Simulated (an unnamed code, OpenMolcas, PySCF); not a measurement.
# LiHO at 14 levels of theory: results, times and hardware

LiHO (SMILES [Li][OH]) has 3 atoms, and is taken here as neutral and with spin multiplicity 1. A run at the RPA@PBE/def2-TZVPP level (64 basis functions) took 0.81 s in the unnamed code, on 2 threads of an AMD EPYC 7R13 (Zen 3).

Neighbour distances at the start: Li–O 1.57 Å, O–H 0.95 Å. Geometry optimisations, run with the unnamed code.

| Method | Basis | Energy (hartree) | Correlation energy (hartree) | Dipole (D) | Wall time | Hardware | Notes |
| --- | --- | --- | --- | --- | --- | --- | --- |
| PBE-D4 | def2-TZVPP (64 functions) | −83.30917 | – | 4.10 | 2.2 s | 1 thread, Intel Xeon Platinum 8488C (Sapphire Rapids) |  |
| r²SCAN-D4 | def2-TZVPP (64 functions) | −83.36803 | – | 4.34 | 3.0 s | 1 thread, Intel Xeon Platinum 8488C (Sapphire Rapids) |  |
| B3LYP-D4 | def2-TZVPP (64 functions) | −83.42481 | – | 4.20 | 2.6 s | 1 thread, Intel Xeon Platinum 8488C (Sapphire Rapids) |  |
| B2PLYP | def2-TZVPP (64 functions) | −83.36039 | – | – | 6.5 s | 1 thread, Intel Xeon Platinum 8488C (Sapphire Rapids) | 1 frozen orbital |
| MP2 | def2-TZVPP (64 functions) | −83.25368 | −0.29989 | – | 1.3 s | 1 thread, Intel Xeon 6975P-C (Granite Rapids) | 1 frozen orbital |
| CCSD(T) | cc-pV(T+d)Z | −83.24663 | −0.29612 | – | 17 s | 2 threads, Arm Neoverse N1 | 1 frozen orbital |

No ratio to PBE-D4/def2-TZVPP is drawn for the higher levels, because of different hardware or settings or possibly different numbers of steps.

Neighbour distances: Li–O 1.57 Å, O–H 0.95 Å. Single points, run with the unnamed code. Settings: def2-TZVPP (64 functions). Hardware for each run: 2 threads of an AMD EPYC 7R13 (Zen 3).

| Method | Energy (hartree) | Correlation energy (hartree) | HOMO–LUMO gap (eV) | Wall time | Notes |
| --- | --- | --- | --- | --- | --- |
| LDA | −82.72990 | – | 3.63 | 0.36 s |  |
| RPA@PBE | −83.40870 | −0.46857 | – | 0.81 s | 1 frozen orbital |

No ratio is drawn from the two times, because of a very short run.

Another geometry was used too. Neighbour distances: Li–O 1.52 Å, O–H 0.95 Å. Single points, run with OpenMolcas 26.06. Settings: STO-3G (11 functions). Hardware for each run: 1 thread of an Arm Neoverse V1.

| Method | Energy (hartree) | Correlation energy (hartree) | HOMO–LUMO gap (eV) | Dipole (D) | Notes |
| --- | --- | --- | --- | --- | --- |
| PBE | −82.10415 | – | 2.97 | 0.52 |  |
| r²SCAN | −82.16896 | – | 3.45 | 0.82 |  |
| HF | −81.76294 | – | 11.10 | 1.74 |  |
| PBE0 | −82.11157 | – | 5.03 | 0.88 |  |
| B2PLYP | −82.09033 | – | – | – | 1 frozen orbital |
| MP2 | −81.84047 | −0.07753 | – | – | 1 frozen orbital |
| CISD | −81.84425 | −0.08130 | – | – | 1 frozen orbital |
| CCSD(T) | −81.85476 | −0.09181 | – | – | 1 frozen orbital |

MP2 gives 84 % of the correlation energy of CCSD(T).

Neighbour distances: Li–O 1.57 Å, O–H 0.95 Å. Single points, computed with PySCF 2.14.0. Settings: aug-cc-pVTZ (115 functions); density fitting. Each run used 1 thread of an Arm Neoverse V1.

| Method | Energy (hartree) | HOMO–LUMO gap (eV) | Dipole (D) |
| --- | --- | --- | --- |
| PBE | −83.30862 | 3.45 | 4.35 |
| r²SCAN | −83.36804 | 4.30 | 4.49 |
| HF | −82.95313 | 10.23 | 4.65 |
| ωB97M-V | −83.38038 | 8.34 | 4.46 |

The RPA@PBE/def2-TZVPP run was launched with `dft run in.yaml --threads 2 --pin off --events-out ev --progress --plain --max-ram 32768MiB --backend cpu`.

Each time is the wall time of a single run on a shared host, where other jobs can slow it. The unnamed code was a development build of December 2026, and later builds may differ in speed. Unless noted, its times include a search for a lower state from other starts. Results belong to these settings; their convergence is not shown here.
